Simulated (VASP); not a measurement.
# What PBE and HSE06 cost for Fe3PO7

The system is a crystal of composition Fe3PO7. A run at the HSE06 level (11 atoms, 3×3×3 k mesh) took 21 min in VASP, with 4 MPI ranks on an Intel Xeon Platinum 8488C (Sapphire Rapids).

Cell: 11 atoms, space group R3m, edges of 5.157 Å, angles of 101.8°, 11.54 Å³ per atom. Single points with forces, stress and populations, computed with VASP 6.6.1. Settings: spin-polarised.
- PBE+U (plane waves to 520 eV with PAW (Fe, O, P); 4×4×4 mesh; U = 4 eV on Fe): 3.8 min with 1 MPI rank on an Intel Xeon Platinum 8488C (Sapphire Rapids); gap 1.75 eV, pressure 8.6 GPa, largest force 1.550 eV/Å, net moment 15.00 μB
- r²SCAN+U (plane waves to 660 eV with PAW (Fe, O, P); 5×5×5 mesh; U = 3.1 eV on Fe): 22 min with 1 MPI rank on an AMD EPYC (Zen 5); gap 2.48 eV, pressure 2.5 GPa, largest force 1.012 eV/Å, net moment 15.00 μB
- HSE06 (plane waves to 520 eV with PAW (Fe, O, P); 3×3×3 mesh; PRECFOCK = Fast; also field gradients): 21 min with 4 MPI ranks on an Intel Xeon Platinum 8488C (Sapphire Rapids); gap 3.24 eV, pressure 3.4 GPa, largest force 0.812 eV/Å, net moment 15.00 μB

No ratio to PBE+U is drawn for r²SCAN+U or HSE06, since the runs differ in hardware and settings. The forces show that the atoms are well away from equilibrium. The times of r²SCAN+U and HSE06 include a first step with PBE, which took 6.1 min and 38 s.

Each step of the HSE06 run was launched with `mpirun -np 4 vasp_std > vasp.out`.

Times are wall-clock times, each measured once on a shared host, where other jobs can slow it. Gaps are read on the k mesh, which can miss the band edges. The results hold for the settings shown, and need not be converged.
